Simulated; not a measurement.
# Timings for W3S6: PBE, PBE0 and more

W3S6 has 9 atoms, and is taken here as neutral and with spin multiplicity 1. A run at the PBE0-D4/def2-TZVP level (342 basis functions) finished in 40 s, on 4 threads of an AMD EPYC 7R43 (Zen 3). Every run below took under a minute.

Neighbour distances: W–W 2.25 to 3.05 Å, W–S 2.10 to 2.51 Å, S–S 2.10 Å. Single points, computed with an electronic-structure code. Settings: def2-TZVP (342 functions); no search from other starts; core potential. Each one ran with 4 threads of an AMD EPYC 7R43 (Zen 3).

| Method | Energy (hartree) | HOMO–LUMO gap (eV) | Wall time | Notes |
| --- | --- | --- | --- | --- |
| PBE-D4 | −2589.99357 | 0.23 | 16 s | started from an earlier run |
| r²SCAN-D4 | −2590.77435 | 0.30 | 37 s | started from an earlier run |
| PBE0-D4 | −2589.96653 | 1.51 | 40 s |  |

No ratio to PBE-D4 is drawn for r²SCAN-D4 or PBE0-D4, because of different settings or a start from an earlier run.

The PBE0-D4 run was launched with `dft run in.yaml --threads 4 --pin off --events-out ev --progress --plain --max-ram 6963MiB`.

Times are wall-clock times, each measured once on a host shared with other jobs, which makes it rough. The times of the program are those of a development build of December 2026. The results hold for the settings shown, and need not be converged.
